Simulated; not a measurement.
# How long does CCSD(T) take for TiB6?

TiB6 has 7 atoms, and is taken here as neutral and with spin multiplicity 1. A run at the CCSD(T)/def2-TZVPP level (250 basis functions) took 8.7 min, on 4 threads of an Arm Neoverse V2, building on an earlier run. Every run below took under ten minutes.

Neighbour distances: Ti–B 2.17 to 2.29 Å, B–B 1.56 to 2.02 Å. Single points, computed with an electronic-structure code. Settings: no search from other starts; started from an earlier run. Each one ran with 4 threads of an Arm Neoverse V2.
- LDA (def2-TZVP, 231 functions): 1.6 s; energy −994.70270 hartree, HOMO–LUMO gap 0.40 eV
- PBE-D4 (def2-TZVP, 231 functions; also forces): 3.0 s; energy −997.92217 hartree, HOMO–LUMO gap 0.51 eV, dipole 5.43 D
- r²SCAN-D4 (def2-TZVP, 231 functions): 5.5 s; energy −998.22784 hartree, HOMO–LUMO gap 0.78 eV
- PBE0-D4 (def2-TZVP, 231 functions): 4.5 s; energy −997.93307 hartree, HOMO–LUMO gap 2.64 eV
- B2PLYP (def2-TZVP, 231 functions; 11 frozen orbitals): 8.0 s; energy −998.01815 hartree
- CCSD(T) (def2-TZVPP, 250 functions; 11 frozen orbitals): 8.7 min; energy −997.30414 hartree, correlation energy −1.13185 hartree

No ratio to PBE-D4/def2-TZVP is drawn for the higher levels, since the runs differ in settings. The T1 diagnostic reaches 0.048, so coupled cluster is less dependable here than usual.

The CCSD(T)/def2-TZVPP run was launched with `dft run in.yaml --threads 4 --pin off --events-out ev --progress --plain --max-ram 4787MiB`.

Each time is the wall time of a single run on a shared host, where other jobs can slow it. The times of the program are those of a development build of December 2026. Results belong to these settings; their convergence is not shown here.
